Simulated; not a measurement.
# C2HO2: results and run times by method

C2HO2 (SMILES [CH]C(=O)[O-]) has 5 atoms, and is taken here with a charge of −1 and with spin multiplicity 3, which need not be its ground state. A run at the r²SCAN-D4/def2-SVPD level (94 basis functions) needed 7.5 s, on 1 thread of an AMD EPYC (Zen 3). Every run below took under ten seconds.

Neighbour distances: C–O 1.24 to 1.27 Å, C–C 1.46 Å, C–H 1.10 Å. Single points, computed with an electronic-structure code. Settings: unrestricted. Each run used 1 thread of an AMD EPYC (Zen 3).

| Method | Basis | Energy (hartree) | Wall time | Notes |
| --- | --- | --- | --- | --- |
| r²SCAN-D4 | def2-SVPD (94 functions) | −226.92230 | 7.5 s | no search from other starts |
| HF | STO-3G (21 functions) | −222.77052 | 1.4 s |  |

No cost ratio is given, since the runs differ in settings. ⟨S²⟩ of the unrestricted determinant reaches 2.34, against 2.00 for a pure spin state.

The r²SCAN-D4/def2-SVPD run was launched with `dft run input.yaml --threads 1 --pin off --max-ram 2610MiB --events-out events.jsonl --progress --plain --runs-dir runs`.

Times are wall-clock times, each measured once on a host shared with other jobs, which makes it rough. The times of the program are those of a development build of December 2026. Unless noted, its times include a search for a lower state from other starts. Results belong to these settings; their convergence is not shown here.
